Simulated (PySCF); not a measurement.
# C3H14F2O5Si5 at 2 levels of theory: results, times and hardware

C3H14F2O5Si5 (SMILES C[SiH]1O[SiH2]O[SiH](F)O[SiH](F)O[Si](C)(C)O1) has 29 atoms, and is taken here as neutral and with spin multiplicity 1. An NMR calculation at the PBE0/6-31G* level (258 basis functions) took 96 s in PySCF, on 1 thread of an AMD EPYC 7B13 (Zen 3).

Neighbour distances include: Si–F 1.60 Å, Si–O 1.59 to 1.64 Å, Si–C 1.89 to 1.90 Å, Si–H 1.44 to 1.46 Å. NMR calculation, run with PySCF 2.14.0 (with in-house routines). Settings: 6-31G* (258 functions); density fitting. PBE0 took 96 s on 1 thread of an AMD EPYC 7B13 (Zen 3). Result: mean C shielding 193.8 ppm, mean H shielding 30.38 ppm, HOMO–LUMO gap 8.87 eV.

Another geometry was used too. Neighbour distances include: Si–F 1.59 Å, Si–O 1.64 to 1.66 Å, Si–C 1.91 to 1.92 Å, Si–H 1.43 to 1.44 Å. NMR calculation, run with PySCF 2.14.0 (with in-house routines). Settings: 6-31G* (258 functions); density fitting. HCTH407 took 2.6 min on 1 thread of an AMD EPYC 7B13 (Zen 3). Result: mean C shielding 186.8 ppm, mean H shielding 30.27 ppm, HOMO–LUMO gap 6.82 eV.

Each time is the wall time of a single run on a host shared with other jobs, which makes it rough. Results belong to these settings; their convergence is not shown here.
